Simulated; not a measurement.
# Timings for C3H6BBrO2: r²SCAN, CCSD(T) and more

C3H6BBrO2 (SMILES BrB1OCCCO1) has 13 atoms, and is taken here as neutral and with spin multiplicity 1. A run at the CCSD(T)/def2-SVP level (146 basis functions) finished in 45 s, on 4 threads of an Arm Neoverse V1.

Neighbour distances include: B–Br 1.94 Å, C–O 1.43 Å, B–O 1.35 Å, C–C 1.52 Å. Single points, run with an electronic-structure code. Each run used 4 threads of an Arm Neoverse V1.

| Method | Basis | Energy (hartree) | Correlation energy (hartree) | Wall time | Notes |
| --- | --- | --- | --- | --- | --- |
| MP2 | def2-TZVPP (318 functions) | −2865.51476 | −1.33445 | 9.9 s | 15 frozen orbitals |
| CCSD(T) | def2-SVP (146 functions) | −2864.69012 | −1.16003 | 45 s | 15 frozen orbitals |

No cost ratio is given, since the runs differ in settings.

Another geometry was used too. Neighbour distances include: B–Br 1.88 Å, C–O 1.42 Å, B–O 1.35 Å, C–C 1.53 Å. Single point, computed with an electronic-structure code. Settings: def2-SVP (146 functions); no search from other starts. r²SCAN-D4 took 2.3 s on 4 threads of an Arm Neoverse V1. Result: energy −2866.82060 hartree.

The CCSD(T)/def2-SVP run was launched with `dft run input.yaml --threads 4 --pin off --max-ram 7830MiB --events-out events.jsonl --progress --plain --runs-dir runs`.

Times are wall-clock times, each measured once on a host shared with other jobs, which makes it rough. The program was a development build of December 2026, and later builds may differ in speed. Unless noted, its times include a search for a lower state from other starts. Results belong to these settings; their convergence is not shown here.
